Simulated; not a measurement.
# What r²SCAN and CCSD(T) cost for NaNHSeF

NaNHSeF has 5 atoms, and is taken here as neutral and with spin multiplicity 1. A run at the CCSD(T)/def2-TZVPP level (156 basis functions) took 2.4 min, on 1 thread of an Arm Neoverse V1. Every run below took under five minutes.

Neighbour distances include: Na–Se 3.24 Å, N–Se 1.74 Å, Na–F 1.95 Å, Na–N 2.34 Å. Single points, run with an electronic-structure code. Each run used 1 thread of an Arm Neoverse V1.

| Method | Basis | Energy (hartree) | Correlation energy (hartree) | HOMO–LUMO gap (eV) | Dipole (D) | Wall time | Notes |
| --- | --- | --- | --- | --- | --- | --- | --- |
| PBE0 | def2-TZVPD (178 functions) | −2718.54339 | – | 0.82 | 10.64 | 52 s | also forces |
| CCSD(T) | def2-TZVPP (156 functions) | −2717.15819 | −0.96390 | – | – | 2.4 min | 12 frozen orbitals |

No ratio is drawn from the two times, since the runs differ in settings.

Another geometry was used too. Neighbour distances include: Na–Se 3.19 Å, N–Se 1.69 Å, Na–F 1.78 Å, Na–N 2.30 Å. Single point, run with an electronic-structure code. Settings: def2-SVP (80 functions); no search from other starts. r²SCAN-D4 took 8.1 s on 1 thread of an Arm Neoverse V1. Result: energy −2718.42625 hartree.

The CCSD(T)/def2-TZVPP run was launched with `dft run input.yaml --threads 1 --pin off --max-ram 2610MiB --events-out events.jsonl --progress --plain --runs-dir runs`.

Each time is the wall time of a single run on a shared host, where other jobs can slow it. The program was a development build of December 2026, and later builds may differ in speed. Unless noted, its times include a search for a lower state from other starts. The results hold for the settings shown, and need not be converged.
